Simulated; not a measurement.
# LiPtBr3 at 2 levels of theory: results, times and hardware

The system is a crystal of composition LiPtBr3. A relaxation of cell and atoms at the r²SCAN+rVV10 level (10 atoms, 4×4×4 k mesh) finished in 85 s, on 4 threads of an Arm Neoverse V1. Every run below took under five minutes.

Starting cell: 10 atoms, space group R-3, edges of 6.903 Å, angles of 59.8°, 23.14 Å³ per atom. Relaxation of cell and atoms, computed with an electronic-structure code. Settings: plane waves to 500 eV with PAW; a 4×4×4 k mesh; no spin polarisation. r²SCAN+rVV10 took 85 s on 4 threads of an Arm Neoverse V1. Result: relaxed volume 23.43 Å³/atom, no gap.

Starting cell: 10 atoms, space group R-3, edges of 7.607 Å, angles of 53°, 26.04 Å³ per atom. Relaxation of cell and atoms, run with an electronic-structure code. Settings: plane waves to 420 eV with PAW; a 4×4×4 k mesh; no spin polarisation. PBEsol took 32 s on 4 threads of an Arm Neoverse V1. Result: relaxed volume 23.14 Å³/atom, no gap.

The r²SCAN+rVV10 run was launched with `dft run input.yaml --threads 4 --pin off --max-ram 4608MiB --backend cpu --events-out ev --progress --plain --runs-dir out`.

Times are wall-clock times, each measured once on a host shared with other jobs, which makes it rough. The program was a development build of December 2026, and later builds may differ in speed. The results hold for the settings shown, and need not be converged.
